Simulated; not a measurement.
# What PBE and r²SCAN cost for Sc2As

The system is a crystal of composition Sc2As. A run at the r²SCAN level (9 atoms, 6×6×8 k mesh) took 1.7 min, on 1 thread of an Arm Neoverse V1. Every run below took under ten minutes.

Cell: 9 atoms, space group P-62m, edges of 7.346, 7.346 and 3.865 Å, angles of 90°, 90° and 120°, 20.07 Å³ per atom. Single points with forces and stress, computed with an electronic-structure code. Settings: a 6×6×8 k mesh; no spin polarisation. Each run used 1 thread of an Arm Neoverse V1.
- PBE (plane waves to 420 eV with PAW; also bands on a path, DOS, Bader charges, populations and fields on a grid): 6.2 min; no gap, pressure 0.0 GPa, largest force 0.002 eV/Å
- r²SCAN (plane waves to 500 eV with PAW): 1.7 min; no gap, pressure −0.8 GPa, largest force 0.100 eV/Å

No ratio is drawn from the two times, since the runs differ in settings.

The r²SCAN run was launched with `dft run input.yaml --threads 1 --pin off --max-ram 2560MiB --backend cpu --events-out ev --progress --plain --runs-dir out`.

Times are wall-clock times, each measured once on a shared host, where other jobs can slow it. The program was a development build of December 2026, and later builds may differ in speed. Results belong to these settings; their convergence is not shown here.
